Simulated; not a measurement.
# Timings for LuZrO3: PBE and r²SCAN

The system is a crystal of composition LuZrO3. A run at the r²SCAN level (10 atoms, 6×6×6 k mesh) needed 29 s, on 1 thread of an Intel Xeon 6975P-C (Granite Rapids). Every run below took under five minutes.

Cell: 10 atoms, space group R-3, edges of 5.968 Å, angles of 55.6°, 13.50 Å³ per atom. Single points with forces and stress, run with an electronic-structure code. Settings: a 6×6×6 k mesh; no spin polarisation. Hardware for each run: 1 thread of an Intel Xeon 6975P-C (Granite Rapids).

| Method | Basis | Gap (eV) | Pressure (GPa) | Largest force (eV/Å) | Wall time | Notes |
| --- | --- | --- | --- | --- | --- | --- |
| PBE | PAW, 420 eV | none | 0.0 | 0.008 | 1.9 min | also bands on a path, DOS, Bader charges and populations |
| r²SCAN | PAW, 500 eV | none | −3.4 | 0.081 | 29 s |  |

No cost ratio is given, since the runs differ in settings.

The r²SCAN run was launched with `dft run input.yaml --threads 1 --pin off --max-ram 2560MiB --backend cpu --events-out ev --progress --plain --runs-dir out`.

Each time is the wall time of a single run on a shared host, where other jobs can slow it. The times of the program are those of a development build of December 2026. The results hold for the settings shown, and need not be converged.
